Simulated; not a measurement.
How long does CCSD(T) take for PN2H?

PN2H has 4 atoms, and is taken here with a charge of +1 and with spin multiplicity 2. A run at the CCSD(T)/def2-QZVPP level (214 basis functions) finished in 5.5 min, on 4 threads of an Arm Neoverse V2. Every run below took under ten minutes.

Neighbour distances: P–N 1.49 to 1.53 Å, N–H 1.01 Å. Single points, computed with an electronic-structure code. Settings: unrestricted.

Method   Basis                       Energy (hartree)  Correlation energy (hartree)  Wall time  Hardware                                            Notes
BLYP     def2-QZVPP (214 functions)  −451.03870        –                             15 s       1 thread, Arm Neoverse V2
PBE      def2-QZVPP (214 functions)  −450.76894        –                             14 s       1 thread, Arm Neoverse V2
B97M-V   def2-QZVPP (214 functions)  −450.93076        –                             48 s       1 thread, Arm Neoverse V2
r²SCAN   def2-QZVPP (214 functions)  −450.95692        –                             28 s       1 thread, Arm Neoverse V2
HF       def2-QZVPP (214 functions)  −449.82060        –                             46 s       1 thread, Arm Neoverse V2
B3LYP    def2-QZVPP (214 functions)  −451.05140        –                             13 s       1 thread, Arm Neoverse V2
PBE0     def2-QZVPP (214 functions)  −450.77428        –                             14 s       1 thread, Arm Neoverse V2
ωB97M-V  def2-QZVPP (214 functions)  −450.97503        –                             57 s       1 thread, Arm Neoverse V2
B2PLYP   def2-QZVPP (214 functions)  −450.84260        –                             26 s       1 thread, Arm Neoverse V2                           7 frozen orbitals
CCSD(T)  def2-TZVPP (118 functions)  −450.34975        −0.54452                      13 s       1 × NVIDIA H100 + 2 threads, AMD EPYC 7R13 (Zen 3)  7 frozen orbitals
CCSD(T)  def2-QZVPP (214 functions)  −450.39749        −0.57689                      5.5 min    4 threads, Arm Neoverse V2                          7 frozen orbitals

No ratio to PBE/def2-QZVPP is drawn for the higher levels, because of different hardware or settings or searches for a lower state. ⟨S²⟩ of the unrestricted determinant reaches 1.36, against 0.75 for a pure spin state. The T1 diagnostic reaches 0.075, so coupled cluster is less dependable here than usual.

The CCSD(T)/def2-QZVPP run was launched with:
    dft run in.yaml --threads 4 --pin off --events-out ev --progress --plain --max-ram 9574MiB

Times are wall-clock times, each measured once on a shared host, where other jobs can slow it. Other jobs may have used the GPU too. The times of the program are those of a development build of December 2026. Unless noted, its times include a search for a lower state from other starts. The results hold for the settings shown, and need not be converged.
